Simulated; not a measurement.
What PBE and CCSDT(Q) cost for CHBCl

CHBCl has 4 atoms, and is taken here as neutral and with spin multiplicity 4, which need not be its ground state. A run at the CCSDT(Q)/cc-pVDZ level (51 basis functions) took 47 s, on 1 thread of an Intel Xeon Platinum 8488C (Sapphire Rapids). Every run below took under a minute.

Neighbour distances: C–Cl 1.72 Å, B–C 1.48 Å, C–H 1.09 Å. Single points, run with an electronic-structure code. Settings: unrestricted. Each run used 1 thread of an Intel Xeon Platinum 8488C (Sapphire Rapids).

Method    Basis                   Energy (hartree)  Correlation energy (hartree)  Wall time  Notes
BLYP      cc-pVDZ (51 functions)  −523.51450        –                             0.81 s
PBE       cc-pVDZ (51 functions)  −523.27052        –                             0.87 s
r²SCAN    cc-pVDZ (51 functions)  −523.48909        –                             1.6 s
HF        cc-pVDZ (51 functions)  −522.47691        –                             0.45 s
B3LYP     cc-pVDZ (51 functions)  −523.56344        –                             1.2 s
PBE0      cc-pVDZ (51 functions)  −523.31807        –                             1.3 s
ωB97M-V   cc-pVDZ (51 functions)  −523.48960        –                             4.0 s
PBE-QIDH  cc-pVDZ (51 functions)  −523.18490        –                             1.5 s      7 frozen orbitals
MP2       cc-pVDZ (51 functions)  −522.75969        −0.28277                      0.45 s     7 frozen orbitals
RPA@PBE   cc-pVDZ (51 functions)  −522.95256        −0.50493                      1.2 s      7 frozen orbitals
CCSD(T)   cc-pVDZ (51 functions)  −522.80240        −0.32548                      2.6 s      7 frozen orbitals
CCSDT(Q)  cc-pVDZ (51 functions)  −522.80434        −0.32742                      47 s       7 frozen orbitals
CCSDTQ    STO-3G (20 functions)   −516.81441        −0.08320                      56 s       7 frozen orbitals

No ratio to PBE/cc-pVDZ is drawn for the higher levels, because of different settings or searches for a lower state. CCSDT(Q)/cc-pVDZ lies 1.94 millihartree below CCSD(T)/cc-pVDZ.

Another geometry was used too. Neighbour distances: C–Cl 1.75 Å, B–C 1.48 Å, C–H 1.09 Å. The geometry need not be a minimum. Single points, run with an electronic-structure code. Each one ran with 1 thread of an Intel Xeon Platinum 8488C (Sapphire Rapids).

Method          Basis                   Energy (hartree)  Wall time  Notes
PBE             cc-pVDZ (51 functions)  −523.27078        0.87 s     unrestricted
MRCISD+Q(15,9)  STO-3G (20 functions)   −516.81462        2.5 s      frozen core; restricted open-shell

No ratio is drawn from the two times, since the runs differ in settings.

The CCSDT(Q)/cc-pVDZ run was launched with:
    dft run in.yaml --threads 1 --pin off --events-out ev --progress --plain --max-ram 2393MiB

Each time is the wall time of a single run on a shared host, where other jobs can slow it. The times of the program are those of a development build of December 2026. Unless noted, its times include a search for a lower state from other starts. Results belong to these settings; their convergence is not shown here.
